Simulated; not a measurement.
IrP3H9Cl: results and run times by method

IrP3H9Cl has 14 atoms, and is taken here as neutral and with spin multiplicity 3, which need not be its ground state. A run at the CCSD(T)/def2-SVP level (149 basis functions) finished in 3.5 min, on 4 threads of an Arm Neoverse V1, building on an earlier run.

Neighbour distances: Ir–Cl 2.43 Å, Ir–P 2.28 to 2.31 Å, P–H 1.43 to 1.44 Å. Single points, run with an electronic-structure code. Settings: unrestricted; no search from other starts; core potential; started from an earlier run. Hardware for each run: 4 threads of an Arm Neoverse V1.

Method      Basis                      Energy (hartree)  Correlation energy (hartree)  Wall time  Notes
PBE-D4      def2-TZVP (242 functions)  −1593.52071       –                             7.0 s
r²SCAN-D4   def2-TZVP (242 functions)  −1594.08117       –                             17 s
PBE0-D4     def2-TZVP (242 functions)  −1593.59128       –                             17 s
r²SCAN0-D4  def2-TZVP (242 functions)  −1593.99514       –                             25 s
r²SCANh-D4  def2-TZVP (242 functions)  −1594.04578       –                             25 s
B2PLYP      def2-TZVP (242 functions)  −1593.41880       –                             18 s       20 frozen orbitals
MP2         def2-TZVP (242 functions)  −1591.66128       −1.15123                      11 s       20 frozen orbitals
CCSD(T)     def2-SVP (149 functions)   −1590.98774       −1.02292                      3.5 min    20 frozen orbitals

No ratio to PBE-D4/def2-TZVP is drawn for the higher levels, because of different settings or a start from an earlier run.

The CCSD(T)/def2-SVP run was launched with:
    dft run in.yaml --threads 4 --pin off --events-out ev --progress --plain --max-ram 8704MiB

Each time is the wall time of a single run on a shared host, where other jobs can slow it. The program was a development build of December 2026, and later builds may differ in speed. Results belong to these settings; their convergence is not shown here.
